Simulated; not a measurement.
How long does r²SCAN take for C2H3AlN?

C2H3AlN has 7 atoms, and is taken here as neutral and with spin multiplicity 2. A run at the r²SCAN-D4/def2-SVP level (75 basis functions) took 4.5 s, on 1 thread of an Arm Neoverse V2. Every run below took under ten seconds.

Neighbour distances include: Al–N 1.82 Å, Al–C 2.07 Å, C–N 1.36 to 1.71 Å, C–C 1.32 Å. No bond of normal length joins C2HAlN, H and H, which come within 0.85 Å. Single points, computed with an electronic-structure code. Settings: unrestricted. Each run used 1 thread of an Arm Neoverse V2.

Method     Basis                    Energy (hartree)  Wall time  Notes
r²SCAN-D4  def2-SVP (75 functions)  −374.70163        4.5 s      no search from other starts
HF         STO-3G (27 functions)    −369.05470        0.28 s

No cost ratio is given, since the runs differ in settings. ⟨S²⟩ of the unrestricted determinant reaches 0.98, against 0.75 for a pure spin state.

The r²SCAN-D4/def2-SVP run was launched with:
    dft run input.yaml --threads 1 --pin off --max-ram 2610MiB --events-out events.jsonl --progress --plain --runs-dir runs

Each time is the wall time of a single run on a shared host, where other jobs can slow it. The program was a development build of December 2026, and later builds may differ in speed. Unless noted, its times include a search for a lower state from other starts. The results hold for the settings shown, and need not be converged.
